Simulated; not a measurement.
# The cost of calculations on Pb2O

Pb2O has 3 atoms, and is taken here as neutral and with spin multiplicity 1. A run at the CCSD(T)/def2-TZVPP level (131 basis functions) took 17 s, on 4 threads of an Arm Neoverse V2, building on an earlier run. Every run below took under a minute.

Neighbour distances: Pb–Pb 2.86 Å, Pb–O 1.90 Å. Single points, computed with an electronic-structure code. Settings: no search from other starts; core potential; started from an earlier run. Each one ran with 4 threads of an Arm Neoverse V2.
- PBE-D4 (def2-TZVP, 131 functions; also forces): 5.5 s; energy −460.95652 hartree, dipole 5.02 D
- r²SCAN-D4 (def2-TZVP, 131 functions): 9.5 s; energy −461.09683 hartree
- B3LYP-D4 (def2-TZVP, 131 functions): 4.2 s; energy −461.09412 hartree, HOMO–LUMO gap 0.67 eV
- PBE0-D4 (def2-TZVP, 131 functions): 4.1 s; energy −460.86822 hartree, HOMO–LUMO gap 1.04 eV
- r²SCANh-D4 (def2-TZVP, 131 functions): 7.0 s; energy −461.03779 hartree, HOMO–LUMO gap 0.42 eV
- CCSD(T) (def2-TZVPP, 131 functions; 9 frozen orbitals): 17 s; energy −459.49016 hartree, correlation energy −1.01359 hartree

No ratio to PBE-D4/def2-TZVP is drawn for the higher levels, since the runs differ in settings.

The CCSD(T)/def2-TZVPP run was launched with `dft run in.yaml --threads 4 --pin off --events-out ev --progress --plain --max-ram 3916MiB`.

Times are wall-clock times, each measured once on a host shared with other jobs, which makes it rough. The program was a development build of December 2026, and later builds may differ in speed. The results hold for the settings shown, and need not be converged.
